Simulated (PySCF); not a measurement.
# Timings for PmOF: TPSS and CAM-B3LYP

PmOF has 3 atoms, and is taken here as neutral and with spin multiplicity 1. A run at the CAM-B3LYP level (61 basis functions) needed 1.9 s in PySCF, on 2 threads of an Arm Neoverse V2, building on an earlier run.

Neighbour distances: Pm–F 2.09 Å, Pm–O 1.86 Å. Single points with forces, computed with PySCF 2.14.0. Settings: Pm lcecp-1-SVP with ECP50, O def2-SVP, F def2-SVP (61 functions); density fitting; 4 f electrons in the core, outside the multiplicity; started from an earlier run. Hardware for each run: 2 threads of an Arm Neoverse V2.
- TPSS: 2.2 s; energy −209.16017 hartree, HOMO–LUMO gap 2.71 eV, dipole 7.11 D
- CAM-B3LYP: 1.9 s; energy −209.04794 hartree, HOMO–LUMO gap 6.42 eV, dipole 7.74 D

No ratio is drawn from the two times, because of a start from an earlier run.

The CAM-B3LYP run was launched with `OMP_NUM_THREADS=2 python run.py`.

Each time is the wall time of a single run on a shared host, where other jobs can slow it. Results belong to these settings; their convergence is not shown here.
